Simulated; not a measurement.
# The cost of calculations on Si126

The system is a supercell of composition Si126 with a charge of +1 per cell. A run at the HSE06 level (126 atoms, 1×1×1 shifted k mesh) needed 3.4 min, on one NVIDIA H100 GPU and 4 threads of an AMD EPYC 7R13 (Zen 3). Every run below took under five minutes.

Cell: 126 atoms, edges of 15.366 Å, angles of 60°, 20.36 Å³ per atom. Single points with forces, populations and analysis of states, run with an electronic-structure code. Settings: a 1×1×1 shifted k mesh; spin-polarised; symmetry off. Each one ran with one NVIDIA H100 GPU and 4 threads of an AMD EPYC 7R13 (Zen 3).

| Method | Basis | Gap (eV) | Largest force (eV/Å) | Net moment (μB) | Wall time |
| --- | --- | --- | --- | --- | --- |
| r²SCAN | PAW, 500 eV | 0.25 | 0.149 | 1.00 | 29 s |
| HSE06 | PAW, 420 eV | – | 0.150 | – | 3.4 min |

No ratio is drawn from the two times, since the runs differ in settings. At one k point in this cell, the results of HSE06 may be off.

The HSE06 run was launched with `dft run in.yaml --threads 4 --pin off --max-ram 42750MiB --runs-dir r --events-out ev --progress --plain --backend cuda --devices 0, --max-vram 37GiB`.

Each time is the wall time of a single run on a host shared with other jobs, which makes it rough. Other jobs may have used the GPU too. The times of the program are those of a development build of December 2026. With spin, its times can include a search for a lower state. Gaps lie between the cell's highest filled and lowest empty level on the k mesh. Some runs may not have reached the lowest state. The results hold for the settings shown, and need not be converged.
